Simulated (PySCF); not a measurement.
# What KT2 and PBE0 cost for C7H14

C7H14 (SMILES C=CC(C)(C)CC) has 21 atoms, and is taken here as neutral and with spin multiplicity 1. A TDDFT calculation at the PBE0/def2-SVPD level (252 basis functions) needed 90 s in PySCF, on 1 thread of an Arm Neoverse N1.

Neighbour distances: C–C 1.32 to 1.54 Å, C–H 1.08 to 1.09 Å. TDDFT calculations with polarisability, computed with PySCF 2.14.0 (with in-house routines). Settings: density fitting. Each one ran with 1 thread of an Arm Neoverse N1.

| Method | Basis | Lowest singlet excitation (eV) | HOMO–LUMO gap (eV) | Wall time | Notes |
| --- | --- | --- | --- | --- | --- |
| KT2 | STO-3G (49 functions) | 9.09 | 7.04 | 13 s | 3 singlets and 2 triplets |
| PBE0 | def2-SVPD (252 functions) | 7.12 | 7.85 | 90 s | 6 singlets and 2 triplets; also fields on a grid |

No ratio is drawn from the two times, since the runs differ in settings.

Times are wall-clock times, each measured once on a shared host, where other jobs can slow it. The results hold for the settings shown, and need not be converged.
